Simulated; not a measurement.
# Li2MgBr4: results and run times by method

The system is a crystal of composition Li2MgBr4. A relaxation of cell and atoms at the r²SCAN+rVV10 level (7 atoms, 4×6×4 k mesh) took 76 s, on 2 threads of an AMD EPYC 7R13 (Zen 3). Every run below took under five minutes.

Starting cell: 7 atoms, space group Cmmm, edges of 6.672, 3.823 and 6.672 Å, angles of 90°, 109.5° and 90°, 22.92 Å³ per atom. Relaxation of cell and atoms, run with an electronic-structure code. Further output: fields on a grid. Settings: plane waves to 500 eV with PAW; a 4×6×4 k mesh; no spin polarisation. r²SCAN+rVV10 took 76 s on 2 threads of an AMD EPYC 7R13 (Zen 3). Result: relaxed volume 23.05 Å³/atom, gap 5.38 eV.

Starting cell: 7 atoms, space group Pm, edges of 6.364, 3.779 and 6.823 Å, angles of 90°, 90.3° and 90°, 23.44 Å³ per atom. Relaxation of cell and atoms, run with an electronic-structure code. Further output: fields on a grid. Settings: plane waves to 420 eV with PAW; a 4×6×4 k mesh; no spin polarisation. PBEsol took 3.4 min on 2 threads of an AMD EPYC 7R13 (Zen 3). Result: relaxed volume 22.92 Å³/atom, gap 4.51 eV.

The r²SCAN+rVV10 run was launched with `dft run input.yaml --threads 2 --pin off --max-ram 20275MiB --backend cpu --events-out ev --progress --plain --runs-dir out`.

Times are wall-clock times, each measured once on a shared host, where other jobs can slow it. The times of the program are those of a development build of December 2026. Gaps are read on the k mesh, which can miss the band edges. The results hold for the settings shown, and need not be converged.
